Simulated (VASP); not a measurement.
# The cost of calculations on Cs4Pb4IBr11

The system is a supercell of composition Cs4Pb4IBr11. A run at the r²SCAN level (20 atoms, 2×2×2 k mesh) took 22 min in VASP, with 1 MPI rank on an Intel Xeon 6975P-C (Granite Rapids).

Cell: 20 atoms, edges of 10.167 Å, angles of 109.5°, 40.45 Å³ per atom. Single points with forces and stress, computed with VASP 6.6.1. Settings: plane waves to 520 eV with PAW (Br, Cs_sv, I, Pb_d); a 2×2×2 k mesh; no spin polarisation.

| Method | Gap (eV) | Pressure (GPa) | Largest force (eV/Å) | Wall time | Hardware | Notes |
| --- | --- | --- | --- | --- | --- | --- |
| PBE | 1.39 | 2.0 | 0.016 | 14 min | 1 MPI rank, Intel Xeon Platinum 8259CL (Cascade Lake) |  |
| r²SCAN | 1.75 | 1.3 | 0.015 | 22 min | 1 MPI rank, Intel Xeon 6975P-C (Granite Rapids) | also field gradients |

No cost ratio is given, since the runs differ in hardware and settings. From PBE to r²SCAN the gap goes from 1.39 to 1.75 eV. The time of r²SCAN includes a first step with PBE, which took 5.1 min.

Each step of the r²SCAN run was launched with `mpirun -np 1 vasp_std > vasp.out`.

Times are wall-clock times, each measured once on a host shared with other jobs, which makes it rough. Gaps lie between the cell's highest filled and lowest empty level on the k mesh. Results belong to these settings; their convergence is not shown here.
